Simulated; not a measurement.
# BH3F at 2 levels of theory: results, times and hardware

BH3F has 5 atoms, and is taken here as neutral and with spin multiplicity 2. A geometry optimisation at the r²SCANh/6-31G* level (36 basis functions) finished in 11 s, on 1 thread of an Intel Xeon 6975P-C (Granite Rapids).

Neighbour distances at the start: B–F 1.32 Å, B–H 1.20 Å. No bond of normal length joins BH2F and H, which come within 2.13 Å. Geometry optimisation, run with an electronic-structure code. Settings: 6-31G* (36 functions); unrestricted. r²SCANh took 11 s on 1 thread of an Intel Xeon 6975P-C (Granite Rapids). Result: energy −126.34766 hartree, dipole 0.53 D.

Neighbour distances at the start: B–F 1.33 Å, B–H 1.22 Å. No bond of normal length joins BH2F and H, which come within 2.13 Å. Geometry optimisation, run with an electronic-structure code. Settings: def2-SVP (43 functions); unrestricted. PBE-D4 took 4.1 s on 1 thread of an AMD EPYC 9B45 (Zen 5). Result: energy −126.17843 hartree, dipole 0.44 D.

The r²SCANh/6-31G* run was launched with `dft run input.yaml --threads 1 --pin off --max-ram 2048MiB --backend cpu --events-out ev --progress --plain --runs-dir out`.

Each time is the wall time of a single run on a host shared with other jobs, which makes it rough. The program was a development build of December 2026, and later builds may differ in speed. Unless noted, its times include a search for a lower state from other starts. Results belong to these settings; their convergence is not shown here.
